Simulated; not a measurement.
ScAl7N8 at 2 levels of theory: results, times and hardware

The system is a periodic cell of composition ScAl7N8. A run at the HSE06 level (96 atoms, 1×1×1 shifted k mesh) needed 16 s, on one NVIDIA GB200 GPU and 8 threads of an Arm Neoverse V2. Every run below took under a minute.

Cell: 96 atoms, space group P1, edges of 9.495, 10.982 and 10.007 Å, angles of 90°, 10.87 Å³ per atom. Single point with forces, populations and analysis of states, run with an electronic-structure code. Settings: plane waves to 420 eV with PAW; a 1×1×1 shifted k mesh; no spin polarisation; symmetry off. HSE06 took 16 s on one NVIDIA GB200 GPU and 8 threads of an Arm Neoverse V2. Result: gap 5.71 eV, largest force 0.159 eV/Å.

Starting cell: 96 atoms, space group P1, edges of 9.549, 11.027 and 9.840 Å, angles of 90°, 10.79 Å³ per atom. Relaxation of the atoms and part of the cell, computed with an electronic-structure code. Further output: populations. Settings: plane waves to 420 eV with PAW; a 1×1×1 shifted k mesh; no spin polarisation; symmetry off. PBEsol took 7.4 s on one NVIDIA GB200 GPU and 8 threads of an Arm Neoverse V2. Result: relaxed volume 10.87 Å³/atom, gap 4.22 eV.

The HSE06 run was launched with:
    dft run in.yaml --threads 8 --pin off --max-ram 118750MiB --runs-dir r --events-out ev --progress --plain --backend cuda --devices 0, --max-vram 170GiB

Times are wall-clock times, each measured once on a shared host, where other jobs can slow it. Other jobs may have used the GPU too. The times of the program are those of a development build of December 2026. Gaps are read on the k mesh, which can miss the band edges. Results belong to these settings; their convergence is not shown here.
